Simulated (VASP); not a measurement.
The cost of calculations on Ti16CuC16

The system is a supercell of composition Ti16CuC16. A run at the r²SCAN level (33 atoms, 3×3×3 k mesh) needed 92 min in VASP, with 1 MPI rank on an Intel Xeon.

Cell: 33 atoms, edges of 7.504 Å, angles of 109.5°, 9.86 Å³ per atom. Single points with forces and stress, computed with VASP 6.6.1. Settings: a 3×3×3 k mesh; no spin polarisation.

Method  Basis                       Gap (eV)  Pressure (GPa)  Largest force (eV/Å)  Wall time  Hardware
LDA     PAW (C, Cu, Ti_sv), 520 eV  none      0.5             0.107                 31 min     1 MPI rank, Intel Xeon
PBE     PAW (C, Cu, Ti_sv), 520 eV  none      13.8            0.028                 23 min     1 MPI rank, AMD EPYC (Zen 5)
r²SCAN  PAW (C, Cu, Ti_sv), 580 eV  none      13.6            0.129                 92 min     1 MPI rank, Intel Xeon

No ratio to PBE is drawn for r²SCAN, since the runs differ in hardware and settings. The time of r²SCAN includes a first step with PBE, which took 41 min.

Each step of the r²SCAN run was launched with:
    mpirun -np 1 vasp_std > vasp.out

Each time is the wall time of a single run on a shared host, where other jobs can slow it. Results belong to these settings; their convergence is not shown here.
